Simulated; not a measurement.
# The cost of calculations on C6H8OS

C6H8OS (SMILES CC=C=CC(=O)CS) has 16 atoms, and is taken here as neutral and with spin multiplicity 1. A run at the CCSD(T)/def2-SVP level (156 basis functions) needed 33 s, on 2 threads of an Intel Xeon 6975P-C (Granite Rapids). Every run below took under a minute.

Neighbour distances include: C–S 1.83 Å, C–O 1.21 Å, C–C 1.31 to 1.53 Å, S–H 1.35 Å. Single points, computed with an electronic-structure code. Hardware for each run: 2 threads of an Intel Xeon 6975P-C (Granite Rapids).

| Method | Basis | Energy (hartree) | Correlation energy (hartree) | HOMO–LUMO gap (eV) | Dipole (D) | Wall time | Notes |
| --- | --- | --- | --- | --- | --- | --- | --- |
| PBE0 | def2-SVPD (234 functions) | −705.98033 | – | 4.97 | 4.86 | 11 s | also forces |
| MP2 | def2-TZVPP (371 functions) | −705.69598 | −1.36896 | – | – | 17 s | 12 frozen orbitals |
| CCSD(T) | def2-SVP (156 functions) | −705.06282 | −1.22204 | – | – | 33 s | 12 frozen orbitals |

No ratio to PBE0/def2-SVPD is drawn for MP2/def2-TZVPP or CCSD(T)/def2-SVP, since the runs differ in settings.

Another geometry was used too. Neighbour distances include: C–S 1.83 Å, C–O 1.21 Å, C–C 1.29 to 1.52 Å, S–H 1.33 Å. Single point, computed with an electronic-structure code. Settings: def2-SVP (156 functions); no search from other starts. r²SCAN-D4 took 2.5 s on 2 threads of an Intel Xeon 6975P-C (Granite Rapids). Result: energy −706.24768 hartree, HOMO–LUMO gap 3.42 eV.

The CCSD(T)/def2-SVP run was launched with `dft run input.yaml --threads 2 --pin off --max-ram 5220MiB --events-out events.jsonl --progress --plain --runs-dir runs`.

Each time is the wall time of a single run on a host shared with other jobs, which makes it rough. The program was a development build of December 2026, and later builds may differ in speed. Unless noted, its times include a search for a lower state from other starts. The results hold for the settings shown, and need not be converged.
